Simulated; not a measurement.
# How long does CCSD(T) take for AlSiPH2F?

AlSiPH2F (SMILES [F][Al+][P]=[SiH2]) has 6 atoms, and is taken here with a charge of +1 and with spin multiplicity 1. A run at the CCSD(T)/def2-TZVP level (154 basis functions) needed 70 s, on 1 thread of an AMD EPYC (Zen 3).

Neighbour distances: Si–P 2.12 Å, Al–P 2.22 Å, Al–F 1.63 Å, Si–H 1.48 Å. Single points, computed with an electronic-structure code. Hardware for each run: 1 thread of an AMD EPYC (Zen 3).
- PBE0 (def2-TZVPD, 187 functions; also forces): 20 s; energy −973.71236 hartree, HOMO–LUMO gap 4.88 eV
- CCSD(T) (def2-TZVP, 154 functions; 16 frozen orbitals): 70 s; energy −972.67376 hartree, correlation energy −0.60653 hartree

No cost ratio is given, since the runs differ in settings.

Another geometry was used too. Neighbour distances: Si–P 2.15 Å, Al–P 2.25 Å, Al–F 1.64 Å, Si–H 1.46 Å. Single point, computed with an electronic-structure code. Settings: def2-SVP (78 functions); no search from other starts. r²SCAN-D4 took 4.2 s on 1 thread of an AMD EPYC (Zen 3). Result: energy −973.61711 hartree, HOMO–LUMO gap 3.43 eV.

The CCSD(T)/def2-TZVP run was launched with `dft run input.yaml --threads 1 --pin off --max-ram 2610MiB --events-out events.jsonl --progress --plain --runs-dir runs`.

Each time is the wall time of a single run on a shared host, where other jobs can slow it. The program was a development build of December 2026, and later builds may differ in speed. Unless noted, its times include a search for a lower state from other starts. The results hold for the settings shown, and need not be converged.
